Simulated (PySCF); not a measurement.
# C7H5NS: results and run times by method

C7H5NS (SMILES S=C=Cc1ccncc1) has 14 atoms, and is taken here as neutral and with spin multiplicity 1. A TDDFT calculation at the PBE0/def2-SVPD level (227 basis functions) took 57 s in PySCF, on 1 thread of an Intel Xeon at 2.7 GHz. Every run below took under a minute.

Neighbour distances: C–S 1.55 Å, C–N 1.32 Å, C–C 1.31 to 1.45 Å, C–H 1.08 Å. TDDFT calculations with polarisability, run with PySCF 2.14.0 (with in-house routines). Settings: density fitting. Hardware for each run: 1 thread of an Intel Xeon at 2.7 GHz.
- B97-2 (pcSseg-1, 185 functions; 3 singlets): 30 s; lowest singlet excitation 2.27 eV, HOMO–LUMO gap 3.65 eV
- PBE0 (def2-SVPD, 227 functions; 6 singlets and 2 triplets; also fields on a grid): 57 s; lowest singlet excitation 2.26 eV, HOMO–LUMO gap 3.90 eV

No ratio is drawn from the two times, since the runs differ in settings.

Each time is the wall time of a single run on a shared host, where other jobs can slow it. Results belong to these settings; their convergence is not shown here.
